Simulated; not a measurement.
# The cost of calculations on Si3N5

Si3N5 has 8 atoms, and is taken here with a charge of −1 and with spin multiplicity 1. A run at the CCSD(T)/def2-SVPD level (172 basis functions) finished in 64 s, on 4 threads of an Arm Neoverse V1, building on an earlier run. Every run below took under five minutes.

Neighbour distances: Si–Si 2.77 Å, Si–N 1.58 to 2.08 Å, N–N 1.22 Å. Single points, computed with an electronic-structure code. Settings: no search from other starts; started from an earlier run. Each one ran with 4 threads of an Arm Neoverse V1.

| Method | Basis | Energy (hartree) | Correlation energy (hartree) | HOMO–LUMO gap (eV) | Wall time | Notes |
| --- | --- | --- | --- | --- | --- | --- |
| BLYP-D4 | def2-TZVPD (314 functions) | −1142.39125 | – | 0.58 | 4.9 s |  |
| PBE-D4 | def2-TZVPD (314 functions) | −1141.67130 | – | 0.54 | 4.8 s | also forces |
| r²SCAN-D4 | def2-TZVPD (314 functions) | −1142.16289 | – | 0.73 | 8.5 s |  |
| PBE0-D4 | def2-TZVPD (314 functions) | −1141.70583 | – | 2.47 | 17 s |  |
| r²SCAN0-D4 | def2-TZVPD (314 functions) | −1142.08187 | – | 2.60 | 12 s |  |
| ωB97M-V | def2-TZVPD (314 functions) | −1142.26816 | – | 6.53 | 23 s |  |
| MP2 | def2-TZVPD (314 functions) | −1140.44992 | −1.33135 | – | 13 s | 20 frozen orbitals |
| CCSD(T) | def2-SVPD (172 functions) | −1139.70538 | −1.21218 | – | 64 s | 20 frozen orbitals |

No ratio to PBE-D4/def2-TZVPD is drawn for the higher levels, since the runs differ in settings.

The CCSD(T)/def2-SVPD run was launched with `dft run in.yaml --threads 4 --pin off --events-out ev --progress --plain --max-ram 4787MiB`.

Each time is the wall time of a single run on a shared host, where other jobs can slow it. The times of the program are those of a development build of December 2026. The results hold for the settings shown, and need not be converged.
